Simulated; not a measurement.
# The cost of calculations on LiHf2Os

The system is a crystal of composition LiHf2Os. A relaxation of cell and atoms at the r²SCAN level (4 atoms, 12×12×12 k mesh) took 2.1 min, on 1 thread of an Arm Neoverse V1. Every run below took under five minutes.

Starting cell: 4 atoms, space group Fm-3m, edges of 4.599 Å, angles of 60°, 17.20 Å³ per atom. Relaxations of cell and atoms, computed with an electronic-structure code. Settings: a 12×12×12 k mesh; no spin polarisation. Each one ran with 1 thread of an Arm Neoverse V1.
- PBE (plane waves to 420 eV with PAW): 70 s; relaxed volume 17.50 Å³/atom, no gap
- r²SCAN (plane waves to 500 eV with PAW): 2.1 min; relaxed volume 17.29 Å³/atom, no gap

No ratio is drawn from the two times, since the runs differ in settings.

The r²SCAN run was launched with `dft run input.yaml --threads 1 --pin off --max-ram 2560MiB --backend cpu --events-out ev --progress --plain --runs-dir out`.

Each time is the wall time of a single run on a host shared with other jobs, which makes it rough. The times of the program are those of a development build of December 2026. Results belong to these settings; their convergence is not shown here.
